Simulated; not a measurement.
# C4H10Si at 8 levels of theory: results, times and hardware

C4H10Si (SMILES CCC=C[SiH3]) has 15 atoms, and is taken here as neutral and with spin multiplicity 1. A run at the CCSD(T)/def2-TZVPP level (306 basis functions) needed 20 min, on 4 threads of an Arm Neoverse V1.

Neighbour distances: Si–C 1.85 Å, C–C 1.33 to 1.53 Å, Si–H 1.49 Å, C–H 1.09 to 1.10 Å. Single points, computed with an electronic-structure code. Hardware for each run: 4 threads of an Arm Neoverse V1.

| Method | Basis | Energy (hartree) | Correlation energy (hartree) | HOMO–LUMO gap (eV) | Dipole (D) | Wall time | Notes |
| --- | --- | --- | --- | --- | --- | --- | --- |
| PBE-D4 | def2-TZVPP (306 functions) | −447.60727 | – | 5.21 | 1.45 | 3.8 s | also forces |
| r²SCAN-D4 | def2-TZVPP (306 functions) | −447.85196 | – | 5.63 | 1.49 | 7.5 s | also forces |
| B3LYP-D4 | def2-TZVPP (306 functions) | −448.03161 | – | 6.88 | 1.40 | 7.5 s | also forces |
| PBE0-D4 | def2-TZVPP (306 functions) | −447.66508 | – | 7.31 | – | 4.5 s |  |
| ωB97X-V | def2-TZVPP (306 functions) | −447.88927 | – | 11.83 | – | 12 s |  |
| B2PLYP | def2-TZVPP (306 functions) | −447.70424 | – | – | – | 9.0 s | 9 frozen orbitals |
| MP2 | def2-QZVPP (598 functions) | −447.15005 | −0.85576 | – | – | 49 s | 9 frozen orbitals |
| CCSD(T) | def2-TZVPP (306 functions) | −447.17965 | −0.90173 | – | – | 20 min | 9 frozen orbitals |

With matching settings and hardware, r²SCAN-D4/def2-TZVPP took about 2.0 times as long as PBE-D4/def2-TZVPP, and B3LYP-D4/def2-TZVPP about 2.0 times. No ratio to PBE-D4/def2-TZVPP is drawn for the other higher levels, since the runs differ in settings.

The CCSD(T)/def2-TZVPP run was launched with `dft run in.yaml --threads 4 --pin off --events-out ev --progress --plain --max-ram 10444MiB`.

Times are wall-clock times, each measured once on a host shared with other jobs, which makes it rough. The program was a development build of December 2026, and later builds may differ in speed. Unless noted, its times include a search for a lower state from other starts. Results belong to these settings; their convergence is not shown here.
